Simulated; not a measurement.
The cost of calculations on CH4O2SiZn

CH4O2SiZn has 9 atoms, and is taken here as neutral and with spin multiplicity 1. A run at the CCSD(T)/def2-TZVPP level (255 basis functions) finished in 91 s, on 4 threads of an Intel Xeon Platinum 8375C (Ice Lake). Every run below took under five minutes.

Neighbour distances include: Zn–Si 2.71 Å, Zn–O 1.86 Å, Zn–C 2.00 Å, Si–O 1.62 to 1.69 Å. Single points, computed with an electronic-structure code. Each one ran with 4 threads of an Intel Xeon Platinum 8375C (Ice Lake).

Method     Basis                       Energy (hartree)  Correlation energy (hartree)  HOMO–LUMO gap (eV)  Dipole (D)  Wall time  Notes
LDA        def2-TZVPP (255 functions)  −2254.50266       –                             2.76                –           1.2 s
BLYP-D4    def2-TZVPP (255 functions)  −2260.05033       –                             2.67                –           1.8 s
B97M-V     def2-TZVPP (255 functions)  −2259.51296       –                             2.86                –           6.5 s
r²SCAN-D4  def2-TZVPP (255 functions)  −2259.85697       –                             3.09                3.45        3.6 s      also forces
HF         def2-TZVPD (247 functions)  −2256.79247       –                             –                   5.01        3.1 s      also forces
BHLYP-D4   def2-TZVPP (255 functions)  −2259.85693       –                             6.15                –           2.7 s
HSE06-D4   def2-TZVPP (255 functions)  −2259.39551       –                             3.76                –           2.9 s
PBE0-D4    def2-TZVPP (255 functions)  −2259.41275       –                             4.52                –           2.7 s
PBE-QIDH   def2-TZVPP (255 functions)  −2259.05101       –                             –                   –           4.7 s      17 frozen orbitals
MP2        def2-QZVPP (461 functions)  −2258.21638       −1.36243                      –                   –           17 s       17 frozen orbitals
RPA@PBE    def2-TZVPP (255 functions)  −2258.54375       −1.84971                      –                   –           4.0 s      17 frozen orbitals
CCSD(T)    def2-TZVPP (255 functions)  −2258.07990       −1.28725                      –                   –           91 s       17 frozen orbitals

With matching settings and hardware, PBE-QIDH/def2-TZVPP took about 3.9 times as long as LDA/def2-TZVPP, RPA@PBE/def2-TZVPP about 3.3 times and CCSD(T)/def2-TZVPP about 75 times. No ratio to LDA/def2-TZVPP is drawn for r²SCAN-D4/def2-TZVPP or MP2/def2-QZVPP, since the runs differ in settings.

The CCSD(T)/def2-TZVPP run was launched with:
    dft run in.yaml --threads 4 --pin off --events-out ev --progress --plain --max-ram 10444MiB

Times are wall-clock times, each measured once on a shared host, where other jobs can slow it. The times of the program are those of a development build of December 2026. Unless noted, its times include a search for a lower state from other starts. Results belong to these settings; their convergence is not shown here.
